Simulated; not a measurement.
# What r²SCAN and CCSD(T) cost for C2BCl

C2BCl (SMILES [C-]#C[B]Cl) has 4 atoms, and is taken here with a charge of −1 and with spin multiplicity 2. A run at the CCSD(T)/def2-SVPD level (87 basis functions) took 20 s, on 1 thread of an Arm Neoverse V1.

Neighbour distances: B–Cl 1.81 Å, C–C 1.27 Å, B–C 1.45 Å. Single points, run with an electronic-structure code. Settings: unrestricted. Each one ran with 1 thread of an Arm Neoverse V1.

| Method | Basis | Energy (hartree) | Correlation energy (hartree) | Wall time | Notes |
| --- | --- | --- | --- | --- | --- |
| PBE0 | def2-TZVPD (157 functions) | −560.95479 | – | 9.0 s | also forces |
| MP2 | def2-TZVPPD (162 functions) | −560.44857 | −0.55393 | 14 s | 8 frozen orbitals |
| CCSD(T) | def2-SVPD (87 functions) | −560.14448 | −0.51146 | 20 s | 8 frozen orbitals |

No ratio to PBE0/def2-TZVPD is drawn for MP2/def2-TZVPPD or CCSD(T)/def2-SVPD, since the runs differ in settings.

Another geometry was used too. Neighbour distances: B–Cl 1.82 Å, C–C 1.27 Å, B–C 1.43 Å. Single point, run with an electronic-structure code. Settings: def2-SVPD (87 functions); unrestricted; no search from other starts. r²SCAN-D4 took 3.9 s on 1 thread of an Arm Neoverse V1. Result: energy −560.89024 hartree.

The CCSD(T)/def2-SVPD run was launched with `dft run input.yaml --threads 1 --pin off --max-ram 2610MiB --events-out events.jsonl --progress --plain --runs-dir runs`.

Each time is the wall time of a single run on a shared host, where other jobs can slow it. The program was a development build of December 2026, and later builds may differ in speed. Unless noted, its times include a search for a lower state from other starts. Results belong to these settings; their convergence is not shown here.
